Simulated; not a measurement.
# Ga32GeSb31: results and run times by method

The system is a supercell of composition Ga32GeSb31 with a charge of +1 per cell. A run at the HSE06 level (64 atoms, 1×1×1 shifted k mesh) finished in 2.1 min, on one NVIDIA GB200 GPU and 8 threads of an Arm Neoverse V2. Every run below took under five minutes.

Cell: 64 atoms, edges of 12.227 Å, angles of 90°, 28.56 Å³ per atom. Single point with forces, populations and analysis of states, computed with an electronic-structure code. Settings: plane waves to 420 eV with PAW; a 1×1×1 shifted k mesh; spin-polarised; symmetry off. HSE06 took 2.1 min on one NVIDIA GB200 GPU and 8 threads of an Arm Neoverse V2. Result: largest force 0.074 eV/Å.

At one k point in this cell, the results of HSE06 may be off.

Starting cell: 64 atoms, edges of 12.227 Å, angles of 90°, 28.56 Å³ per atom. Its atoms' positions may differ from those above. Relaxation of the atoms, computed with an electronic-structure code. Further output: populations. Settings: plane waves to 420 eV with PAW; a 1×1×1 shifted k mesh; no spin polarisation; symmetry off. PBEsol took 12 s on one NVIDIA GB300 GPU and 8 threads of an Arm Neoverse V2. Result: gap 0.04 eV.

The HSE06 run was launched with `dft run in.yaml --threads 8 --pin off --max-ram 118750MiB --runs-dir r --events-out ev --progress --plain --backend cuda --devices 0, --max-vram 170GiB`.

Each time is the wall time of a single run on a host shared with other jobs, which makes it rough. Other jobs may have used the GPU too. The program was a development build of December 2026, and later builds may differ in speed. With spin, its times can include a search for a lower state. Gaps lie between the cell's highest filled and lowest empty level on the k mesh. The results hold for the settings shown, and need not be converged.
